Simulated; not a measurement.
# C5H5BF3N: results and run times by method

C5H5BF3N (SMILES Bc1c[nH]cc1C(F)(F)F) has 15 atoms, and is taken here as neutral and with spin multiplicity 1. A run at the CCSD(T)/def2-SVP level (165 basis functions) took 3.9 min, on 2 threads of an Intel Xeon at 2.5 GHz (Skylake/Cascade Lake).

Neighbour distances include: C–F 1.35 Å, C–N 1.36 to 1.38 Å, C–C 1.37 to 1.49 Å, B–C 1.53 Å. Single points, computed with an electronic-structure code. Each one ran with 2 threads of an Intel Xeon at 2.5 GHz (Skylake/Cascade Lake).

| Method | Basis | Energy (hartree) | Correlation energy (hartree) | Wall time | Notes |
| --- | --- | --- | --- | --- | --- |
| MP2 | def2-TZVPP (380 functions) | −571.75618 | −1.82630 | 55 s | 10 frozen orbitals |
| CCSD(T) | def2-SVP (165 functions) | −570.79247 | −1.53383 | 3.9 min | 10 frozen orbitals |

No cost ratio is given, since the runs differ in settings.

Another geometry was used too. Neighbour distances include: C–F 1.35 Å, C–N 1.35 to 1.36 Å, C–C 1.37 to 1.48 Å, B–C 1.53 Å. Single point, run with an electronic-structure code. Settings: def2-SVP (165 functions); no search from other starts. r²SCAN-D4 took 7.5 s on 2 threads of an Intel Xeon at 2.5 GHz (Skylake/Cascade Lake). Result: energy −571.95811 hartree, HOMO–LUMO gap 4.17 eV.

The CCSD(T)/def2-SVP run was launched with `dft run input.yaml --threads 2 --pin off --max-ram 5220MiB --events-out events.jsonl --progress --plain --runs-dir runs`.

Times are wall-clock times, each measured once on a host shared with other jobs, which makes it rough. The times of the program are those of a development build of December 2026. Unless noted, its times include a search for a lower state from other starts. The results hold for the settings shown, and need not be converged.
